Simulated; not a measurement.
# The cost of calculations on Ge4Si

Ge4Si has 5 atoms, and is taken here with a charge of −1 and with spin multiplicity 2. A run at the RPA@PBE/def2-TZVPD level (259 basis functions) needed 18 s, on 4 threads of an Arm Neoverse V1, building on an earlier run.

Neighbour distances: Ge–Ge 2.40 to 2.70 Å, Ge–Si 2.34 to 2.40 Å. Single points, computed with an electronic-structure code. Settings: def2-TZVPD (259 functions); unrestricted; no search from other starts; started from an earlier run. Each one ran with 4 threads of an Arm Neoverse V1.

| Method | Energy (hartree) | Correlation energy (hartree) | Wall time | Notes |
| --- | --- | --- | --- | --- |
| LDA | −8583.89607 | – | 5.5 s |  |
| PBE-D4 | −8596.25339 | – | 11 s | also forces |
| r²SCAN-D4 | −8597.56368 | – | 27 s |  |
| HSE06-D4 | −8596.46325 | – | 25 s |  |
| PBE0-D4 | −8596.46472 | – | 24 s |  |
| MP2 | −8591.52280 | −1.08885 | 52 s | 41 frozen orbitals |
| RPA@PBE | −8591.94135 | −1.61810 | 18 s | 41 frozen orbitals |

No ratio to PBE-D4 is drawn for the higher levels, since the runs differ in settings. ⟨S²⟩ of the unrestricted determinant reaches 0.97, against 0.75 for a pure spin state.

The RPA@PBE run was launched with `dft run in.yaml --threads 4 --pin off --events-out ev --progress --plain --max-ram 4787MiB`.

Times are wall-clock times, each measured once on a host shared with other jobs, which makes it rough. The program was a development build of December 2026, and later builds may differ in speed. The results hold for the settings shown, and need not be converged.
